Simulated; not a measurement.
# How long does HSE06 take for Ga24CN24H4O?

The system is a slab of composition Ga24CN24H4O. A run at the HSE06-D3(BJ) level (54 atoms, 1×1×1 k mesh) needed 8.5 s, on one NVIDIA H100 GPU and 4 threads of an AMD EPYC 7R13 (Zen 3). Every run below took under a minute.

Cell: 54 atoms, edges of 9.567, 10.370 and 19.182 Å, angles of 90°. Single points, run with an electronic-structure code. Settings: a 1×1×1 k mesh; no spin polarisation. Each one ran with one NVIDIA H100 GPU and 4 threads of an AMD EPYC 7R13 (Zen 3).

| Method | Basis | Gap (eV) | Largest force (eV/Å) | Wall time | Notes |
| --- | --- | --- | --- | --- | --- |
| PBE-D3(BJ) | PAW, 420 eV | 0.82 | 2.392 | 2.4 s | also forces |
| r²SCAN+rVV10 | PAW, 500 eV | 1.00 | 2.876 | 10 s | also forces |
| HSE06-D3(BJ) | PAW, 420 eV | 1.79 | – | 8.5 s |  |

No ratio to PBE-D3(BJ) is drawn for r²SCAN+rVV10 or HSE06-D3(BJ), since the runs differ in settings. From PBE-D3(BJ) to HSE06-D3(BJ) the gap goes from 0.82 to 1.79 eV. The forces show that the atoms are well away from equilibrium.

Times are wall-clock times, each measured once on a shared host, where other jobs can slow it. Other jobs may have used the GPU too. The times of the program are those of a development build of December 2026. Gaps lie between the cell's highest filled and lowest empty level on the k mesh. Results belong to these settings; their convergence is not shown here.
